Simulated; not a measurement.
# Ga2P: results and run times by method

Ga2P has 3 atoms, and is taken here as neutral and with spin multiplicity 4, which need not be its ground state. A run at the B2PLYP/cc-pVDZ level (72 basis functions) took 27 s, on 1 thread of an Arm Neoverse V1. Every run below took under five minutes.

Neighbour distances: Ga–P 2.39 Å. Single points, computed with an electronic-structure code. Settings: cc-pVDZ (72 functions); unrestricted. Each one ran with 1 thread of an Arm Neoverse V1.

| Method | Energy (hartree) | Wall time | Notes |
| --- | --- | --- | --- |
| BLYP | −4191.07024 | 31 s |  |
| PBE | −4190.18114 | 24 s |  |
| r²SCAN | −4190.85648 | 81 s |  |
| HF | −4187.10365 | 32 s |  |
| B3LYP | −4191.03011 | 44 s |  |
| PBE0 | −4190.27486 | 39 s |  |
| ωB97M-V | −4190.67194 | 52 s |  |
| B2PLYP | −4189.94451 | 27 s | 33 frozen orbitals |

No ratio to PBE is drawn for the higher levels, because of searches for a lower state.

The B2PLYP run was launched with `dft run in.yaml --threads 1 --pin off --events-out ev --progress --plain --max-ram 2393MiB`.

Each time is the wall time of a single run on a shared host, where other jobs can slow it. The times of the program are those of a development build of December 2026. Unless noted, its times include a search for a lower state from other starts. The results hold for the settings shown, and need not be converged.
